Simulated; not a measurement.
# What r²SCAN and CCSD(T) cost for C3H7AlOSi

C3H7AlOSi (SMILES [AlH2][O][SiH2]C1C=C1) has 13 atoms, and is taken here as neutral and with spin multiplicity 1. A run at the CCSD(T)/def2-SVP level (127 basis functions) needed 23 s, on 2 threads of an Intel Xeon at 2.7 GHz. Every run below took under a minute.

Neighbour distances include: Si–O 1.65 Å, Al–O 1.74 Å, Si–C 1.90 Å, C–C 1.31 to 1.53 Å. Single points, run with an electronic-structure code. Each one ran with 2 threads of an Intel Xeon at 2.7 GHz.
- MP2 (def2-TZVPP, 306 functions; 14 frozen orbitals): 19 s; energy −724.40641 hartree, correlation energy −0.92223 hartree
- CCSD(T) (def2-SVP, 127 functions; 14 frozen orbitals): 23 s; energy −723.89559 hartree, correlation energy −0.82779 hartree

No ratio is drawn from the two times, since the runs differ in settings.

Another geometry was used too. Neighbour distances include: Si–O 1.65 Å, Al–O 1.66 Å, Si–C 1.89 Å, C–C 1.29 to 1.52 Å. Single point, run with an electronic-structure code. Settings: def2-SVP (127 functions); no search from other starts. r²SCAN-D4 took 2.9 s on 2 threads of an Intel Xeon at 2.7 GHz. Result: energy −725.17428 hartree.

The CCSD(T)/def2-SVP run was launched with `dft run input.yaml --threads 2 --pin off --max-ram 4350MiB --events-out events.jsonl --progress --plain --runs-dir runs`.

Each time is the wall time of a single run on a host shared with other jobs, which makes it rough. The program was a development build of December 2026, and later builds may differ in speed. Unless noted, its times include a search for a lower state from other starts. The results hold for the settings shown, and need not be converged.
